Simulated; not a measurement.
# C4HClF3NS at 2 levels of theory: results, times and hardware

C4HClF3NS (SMILES FC(F)(F)c1csc(Cl)n1) has 11 atoms, and is taken here as neutral and with spin multiplicity 3, which need not be its ground state. A run at the PBE0/def2-SVPD level (231 basis functions) finished in 70 s, on 2 threads of an Intel Xeon at 2.5 GHz (Skylake/Cascade Lake).

Neighbour distances include: C–Cl 1.72 Å, C–S 1.73 to 1.77 Å, C–F 1.35 to 1.36 Å, C–N 1.30 to 1.37 Å. Single point, computed with an electronic-structure code. Settings: def2-SVPD (231 functions); unrestricted. PBE0 took 70 s on 2 threads of an Intel Xeon at 2.5 GHz (Skylake/Cascade Lake). Result: energy −1364.15282 hartree.

Another geometry was used too. Neighbour distances include: C–Cl 1.68 Å, C–S 1.71 to 1.76 Å, C–F 1.34 Å, C–N 1.28 to 1.35 Å. Single point, run with an electronic-structure code. Settings: def2-SVP (153 functions); unrestricted; no search from other starts. r²SCAN-D4 took 18 s on 2 threads of an Intel Xeon at 2.5 GHz (Skylake/Cascade Lake). Result: energy −1364.62634 hartree.

The PBE0/def2-SVPD run was launched with `dft run input.yaml --threads 2 --pin off --max-ram 5220MiB --events-out events.jsonl --progress --plain --runs-dir runs`.

Each time is the wall time of a single run on a shared host, where other jobs can slow it. The times of the program are those of a development build of December 2026. Unless noted, its times include a search for a lower state from other starts. Results belong to these settings; their convergence is not shown here.
